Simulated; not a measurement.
# C3H7Al at 3 levels of theory: results, times and hardware

C3H7Al has 11 atoms, and is taken here with a charge of +1 and with spin multiplicity 2. A run at the ωB97/aug-pcseg-2 level (349 basis functions) needed 99 s, on 2 threads of an Arm Neoverse V1. Every run below took under five minutes.

Neighbour distances: Al–C 1.99 to 2.08 Å, C–C 1.50 to 1.53 Å, Al–H 1.53 Å, C–H 1.09 Å. Single points, computed with an electronic-structure code. Settings: unrestricted. Each one ran with 2 threads of an Intel Xeon Platinum 8488C (Sapphire Rapids).

| Method | Basis | Energy (hartree) | Wall time | Notes |
| --- | --- | --- | --- | --- |
| r²SCAN-D4 | def2-SVP (95 functions) | −360.35732 | 1.9 s | no search from other starts |
| HF | STO-3G (31 functions) | −355.08584 | 0.14 s |  |

No cost ratio is given, since the runs differ in settings.

Another geometry was used too. Neighbour distances: Al–C 1.91 Å, C–C 1.51 to 1.58 Å, Al–H 1.58 Å, C–H 1.09 to 1.10 Å. Single point with forces, run with an electronic-structure code. Settings: aug-pcseg-2 (349 functions); unrestricted. ωB97 took 99 s on 2 threads of an Arm Neoverse V1. Result: energy −360.62286 hartree.

The ωB97/aug-pcseg-2 run was launched with `dft run in.yaml --threads 2 --pin off --events-out ev --progress --plain --max-ram 4352MiB`.

Times are wall-clock times, each measured once on a host shared with other jobs, which makes it rough. The program was a development build of December 2026, and later builds may differ in speed. Unless noted, its times include a search for a lower state from other starts. The results hold for the settings shown, and need not be converged.
